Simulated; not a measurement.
What PBE and PBE0 cost for C46H30S12Si2

C46H30S12Si2 (SMILES C[Si](C)(C)C#Cc1cc2sc(-c3cc4sc(-c5cc6sc(-c7cc8sc(-c9cc%10sc(-c%11cc%12sc(C#C[Si](C)(C)C)cc%12s%11)cc%10s9)cc8s7)cc6s5)cc4s3)cc2s1) has 90 atoms, and is taken here as neutral and with spin multiplicity 3, which need not be its ground state. A run at the PBE0-D4/def2-SVP level (1046 basis functions) needed 39 s, on one NVIDIA H100 GPU and 11 threads of an AMD EPYC 7R13 (Zen 3). Every run below took under a minute.

Neighbour distances: C–S 1.73 to 1.77 Å, Si–C 1.84 to 1.88 Å, C–C 1.23 to 1.44 Å, C–H 1.09 to 1.10 Å. Single points, computed with an electronic-structure code. Settings: def2-SVP (1046 functions); unrestricted; no search from other starts; density fitting. Each one ran with one NVIDIA H100 GPU and 11 threads of an AMD EPYC 7R13 (Zen 3).

Method   Energy (hartree)  Wall time  Notes
PBE-D4   −7120.89501       15 s       started from an earlier run
PBE0-D4  −7121.42540       39 s

No cost ratio is given, since the runs differ in settings.

The PBE0-D4 run was launched with:
    dft run in.yaml --threads 11 --pin off --events-out ev --progress --plain --max-ram 174080MiB --backend cuda --devices 0, --max-vram 75GiB

Each time is the wall time of a single run on a host shared with other jobs, which makes it rough. The times of the program are those of a development build of December 2026. Results belong to these settings; their convergence is not shown here.
